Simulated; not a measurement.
# What PBE and CCSD(T) cost for SiH6

SiH6 (SMILES [H][H].[SiH4]) has 7 atoms, and is taken here as neutral and with spin multiplicity 1. A run at the CCSD(T)/def2-TZVPPD level (150 basis functions) finished in 4.8 s, on 2 threads of an Arm Neoverse V2. Every run below took under ten seconds.

Neighbour distances: Si–H 1.48 Å, H–H 0.75 Å. No bond of normal length joins H2 and SiH4, which come within 2.59 Å. Single points, computed with an electronic-structure code. Each run used 2 threads of an Arm Neoverse V2.

| Method | Basis | Energy (hartree) | Correlation energy (hartree) | HOMO–LUMO gap (eV) | Wall time | Notes |
| --- | --- | --- | --- | --- | --- | --- |
| BLYP-D4 | def2-TZVPPD (150 functions) | −293.04868 | – | – | 1.1 s |  |
| PBE-D4 | def2-TZVPPD (150 functions) | −292.89020 | – | – | 0.85 s |  |
| B97M-V | def2-TZVPPD (150 functions) | −292.98409 | – | – | 3.9 s |  |
| r²SCAN-D4 | def2-TZVPPD (150 functions) | −293.02582 | – | – | 1.5 s |  |
| HSE06-D4 | def2-TZVPPD (150 functions) | −292.91892 | – | – | 1.0 s |  |
| PBE0-D4 | def2-TZVPPD (150 functions) | −292.92695 | – | 10.22 | 0.95 s |  |
| ωB97M-V | def2-TZVPPD (150 functions) | −293.00797 | – | – | 3.3 s |  |
| B2PLYP | def2-TZVPPD (150 functions) | −292.93004 | – | – | 1.6 s | 5 frozen orbitals |
| MP2 | def2-QZVPPD (274 functions) | −292.58787 | −0.18691 | – | 3.9 s | 5 frozen orbitals |
| CCSD(T) | def2-TZVPPD (150 functions) | −292.60901 | −0.21789 | – | 4.8 s | 5 frozen orbitals |

With matching settings and hardware, ωB97M-V/def2-TZVPPD took about 3.2 times as long as BLYP-D4/def2-TZVPPD, B2PLYP/def2-TZVPPD about 1.5 times and CCSD(T)/def2-TZVPPD about 4.5 times. No ratio to BLYP-D4/def2-TZVPPD is drawn for PBE0-D4/def2-TZVPPD or MP2/def2-QZVPPD, because of different settings or a very short run.

The CCSD(T)/def2-TZVPPD run was launched with `dft run in.yaml --threads 2 --pin off --events-out ev --progress --plain --max-ram 5222MiB`.

Each time is the wall time of a single run on a shared host, where other jobs can slow it. The times of the program are those of a development build of December 2026. Unless noted, its times include a search for a lower state from other starts. Results belong to these settings; their convergence is not shown here.
